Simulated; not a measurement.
How long does CCSD(T) take for C6H6FNS?

C6H6FNS (SMILES C=C(C)c1scnc1F) has 15 atoms, and is taken here as neutral and with spin multiplicity 1. A run at the CCSD(T)/def2-SVP level (160 basis functions) finished in 65 s, on 4 threads of an Arm Neoverse V1. Every run below took under five minutes.

Neighbour distances include: C–S 1.72 to 1.74 Å, C–F 1.32 Å, C–N 1.30 to 1.34 Å, C–C 1.34 to 1.50 Å. Single points, computed with an electronic-structure code. Each one ran with 4 threads of an Arm Neoverse V1.

Method   Basis                       Energy (hartree)  Correlation energy (hartree)  Wall time  Notes
MP2      def2-TZVPP (374 functions)  −783.81953        −1.58016                      17 s       13 frozen orbitals
CCSD(T)  def2-SVP (160 functions)    −783.02897        −1.37332                      65 s       13 frozen orbitals

No ratio is drawn from the two times, since the runs differ in settings.

Another geometry was used too. Neighbour distances include: C–S 1.73 to 1.74 Å, C–F 1.33 Å, C–N 1.29 to 1.34 Å, C–C 1.33 to 1.50 Å. Single point, run with an electronic-structure code. Settings: def2-SVP (160 functions); no search from other starts. r²SCAN-D4 took 2.5 s on 4 threads of an Arm Neoverse V1. Result: energy −784.36491 hartree.

The CCSD(T)/def2-SVP run was launched with:
    dft run input.yaml --threads 4 --pin off --max-ram 7830MiB --events-out events.jsonl --progress --plain --runs-dir runs

Times are wall-clock times, each measured once on a shared host, where other jobs can slow it. The times of the program are those of a development build of December 2026. Unless noted, its times include a search for a lower state from other starts. The results hold for the settings shown, and need not be converged.
